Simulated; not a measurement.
The cost of calculations on C3H4Mg

C3H4Mg (SMILES [CH2][C]([CH2])[Mg]) has 8 atoms, and is taken here as neutral and with spin multiplicity 3, which need not be its ground state. A run at the r²SCAN-D4/def2-SVP level (80 basis functions) took 5.1 s, on 2 threads of an Intel Xeon at 2.5 GHz (Skylake/Cascade Lake). Every run below took under ten seconds.

Neighbour distances: Mg–C 2.16 Å, C–C 1.38 Å, C–H 1.08 to 1.09 Å. Single points, computed with an electronic-structure code. Settings: unrestricted. Hardware for each run: 2 threads of an Intel Xeon at 2.5 GHz (Skylake/Cascade Lake).

Method     Basis                    Energy (hartree)  Wall time  Notes
r²SCAN-D4  def2-SVP (80 functions)  −316.43638        5.1 s      no search from other starts
HF         STO-3G (28 functions)    −311.50844        0.49 s

No ratio is drawn from the two times, since the runs differ in settings. ⟨S²⟩ of the unrestricted determinant reaches 2.26, against 2.00 for a pure spin state.

The r²SCAN-D4/def2-SVP run was launched with:
    dft run input.yaml --threads 2 --pin off --max-ram 4350MiB --events-out events.jsonl --progress --plain --runs-dir runs

Each time is the wall time of a single run on a shared host, where other jobs can slow it. The program was a development build of December 2026, and later builds may differ in speed. Unless noted, its times include a search for a lower state from other starts. The results hold for the settings shown, and need not be converged.
